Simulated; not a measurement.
Timings for BeB63N63: PBE, HSE06 and more

The system is a supercell of composition BeB63N63. A run at the HSE06 level (127 atoms, 1×1×1 shifted k mesh) needed 20 s, on one NVIDIA H100 GPU and 4 threads of an AMD EPYC 7R13 (Zen 3), building on an earlier run. Every run below took under a minute.

Cell: 127 atoms, edges of 10.251 Å, angles of 60°, 6.00 Å³ per atom. Single points with forces, run with an electronic-structure code. Settings: no spin polarisation. Hardware for each run: one NVIDIA H100 GPU and 4 threads of an AMD EPYC 7R13 (Zen 3).

Method  Basis                         k mesh         Gap (eV)  Largest force (eV/Å)  Wall time  Notes
PBE     PAW (an earlier set), 420 eV  2×2×2 shifted  4.00      0.116                 11 s       started from an earlier run; also populations and analysis of states
r²SCAN  PAW (an earlier set), 500 eV  1×1×1 shifted  4.70      0.149                 6.0 s
HSE06   PAW (an earlier set), 420 eV  1×1×1 shifted  5.41      0.171                 20 s       started from an earlier run; also populations and analysis of states

No ratio to PBE is drawn for r²SCAN or HSE06, since the runs differ in settings.

Each time is the wall time of a single run on a shared host, where other jobs can slow it. Other jobs may have used the GPU too. The times of the program are those of a development build of December 2026. Gaps lie between the cell's highest filled and lowest empty level on the k mesh. The 1×1×1 mesh is coarse, and a denser one would cost more. Results belong to these settings; their convergence is not shown here.
